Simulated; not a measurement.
# How long does CCSD(T) take for C2H2AlNa?

C2H2AlNa (SMILES [Na][C]#[C][AlH2]) has 6 atoms, and is taken here as neutral and with spin multiplicity 1. A run at the CCSD(T)/def2-TZVPP level (164 basis functions) needed 30 s, on 2 threads of an Arm Neoverse V1. Every run below took under a minute.

Neighbour distances: Al–C 1.88 Å, Na–C 2.23 Å, C–C 1.24 Å, Al–H 1.59 Å. Single points, run with an electronic-structure code. Settings: def2-TZVPP (164 functions). Hardware for each run: 2 threads of an Arm Neoverse V1.

| Method | Energy (hartree) | Correlation energy (hartree) | HOMO–LUMO gap (eV) | Wall time | Notes |
| --- | --- | --- | --- | --- | --- |
| PBE-D4 | −481.74281 | – | – | 2.0 s |  |
| r²SCAN-D4 | −481.99458 | – | – | 4.2 s |  |
| B3LYP-D4 | −482.15014 | – | – | 2.8 s |  |
| PBE0-D4 | −481.78385 | – | 4.46 | 2.5 s |  |
| ωB97M-V | −482.04119 | – | – | 9.5 s |  |
| CCSD(T) | −481.24404 | −0.59592 | – | 30 s | 8 frozen orbitals |

At the same numerical settings on the same kind of machine, r²SCAN-D4 took about 2.1 times as long as PBE-D4, ωB97M-V about 4.9 times and CCSD(T) about 15 times.

The CCSD(T) run was launched with `dft run in.yaml --threads 2 --pin off --events-out ev --progress --plain --max-ram 4352MiB`.

Times are wall-clock times, each measured once on a host shared with other jobs, which makes it rough. The program was a development build of December 2026, and later builds may differ in speed. Unless noted, its times include a search for a lower state from other starts. The results hold for the settings shown, and need not be converged.
